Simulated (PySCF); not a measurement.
# Timings for C7H10OSSi: B97-2 and B3LYP

C7H10OSSi (SMILES C=C1C=C(O[SiH3])C1=CSC) has 20 atoms, and is taken here as neutral and with spin multiplicity 1. A run at the B3LYP/def2-SVP level (198 basis functions) took 16 s in PySCF, on 1 thread of an AMD EPYC 7B13 (Zen 3). Every run below took under a minute.

Neighbour distances include: Si–O 1.63 Å, C–S 1.75 to 1.82 Å, C–O 1.32 Å, C–C 1.32 to 1.49 Å. NMR calculation with field gradients, run with PySCF 2.14.0 (with in-house routines). Settings: pcSseg-1 (234 functions); density fitting. B97-2 took 46 s on 1 thread of an AMD EPYC 7B13 (Zen 3). Result: mean C shielding 71.0 ppm, mean H shielding 27.49 ppm, HOMO–LUMO gap 4.83 eV.

The geometry is the same as above. Single point, computed with PySCF 2.14.0 (with in-house routines). Settings: def2-SVP (198 functions); density fitting. B3LYP took 16 s on 1 thread of an AMD EPYC 7B13 (Zen 3). Result: energy −1035.15972 hartree, HOMO–LUMO gap 4.74 eV, dipole 3.01 D.

Each time is the wall time of a single run on a shared host, where other jobs can slow it. The results hold for the settings shown, and need not be converged.
